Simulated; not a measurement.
# The cost of calculations on Ti3O5

Ti3O5 has 8 atoms, and is taken here with a charge of +1 and with spin multiplicity 2. A run at the PBE0-D4/def2-TZVP level (290 basis functions) took 36 s, on 4 threads of an Arm Neoverse V1.

Neighbour distances: Ti–Ti 2.42 to 2.73 Å, Ti–O 1.62 to 2.15 Å. Single points, computed with an electronic-structure code. Settings: def2-TZVP (290 functions); unrestricted; no search from other starts. Hardware for each run: 4 threads of an Arm Neoverse V1.
- PBE-D4 (started from an earlier run): 14 s; energy −2923.86757 hartree
- r²SCAN-D4 (started from an earlier run): 32 s; energy −2924.61642 hartree
- PBE0-D4: 36 s; energy −2923.82094 hartree

No ratio to PBE-D4 is drawn for r²SCAN-D4 or PBE0-D4, because of different settings or a start from an earlier run.

The PBE0-D4 run was launched with `dft run in.yaml --threads 4 --pin off --events-out ev --progress --plain --max-ram 6963MiB`.

Times are wall-clock times, each measured once on a shared host, where other jobs can slow it. The program was a development build of December 2026, and later builds may differ in speed. Results belong to these settings; their convergence is not shown here.
